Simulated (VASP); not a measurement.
How long does HSE06 take for BiN?

The system is a crystal of composition BiN. A run at the HSE06 level (2 atoms, 6×6×6 k mesh) needed 44 min in VASP, with 1 MPI rank on an Intel Xeon Platinum 8259CL (Cascade Lake).

Cell: 2 atoms, space group F-43m, edges of 3.926 Å, angles of 60°, 21.39 Å³ per atom. Single points, run with VASP 6.6.1. Settings: plane waves to 520 eV with PAW (Bi_d, N); no spin polarisation.

Method  k mesh    Gap (eV)  Pressure (GPa)  Wall time  Hardware
LDA     10×10×10  none      −5.2            48 s       1 MPI rank, Intel Xeon Platinum 8488C (Sapphire Rapids)
PBE     10×10×10  none      0.0             48 s       1 MPI rank, Intel Xeon Platinum 8488C (Sapphire Rapids)
r²SCAN  10×10×10  none      −1.8            2.1 min    1 MPI rank, Intel Xeon Platinum 8488C (Sapphire Rapids)
HSE06   6×6×6     none      −3.0            44 min     1 MPI rank, Intel Xeon Platinum 8259CL (Cascade Lake)

No ratio to PBE is drawn for r²SCAN or HSE06, because of different hardware or settings or possibly different loads on the hosts. The times of r²SCAN and HSE06 include a first step with PBE, which took 30 s and 15 s. A busy host probably lengthened the run of PBE.

Each step of the HSE06 run was launched with:
    mpirun -np 1 vasp_std > vasp.out

Each time is the wall time of a single run on a shared host, where other jobs can slow it. The results hold for the settings shown, and need not be converged.
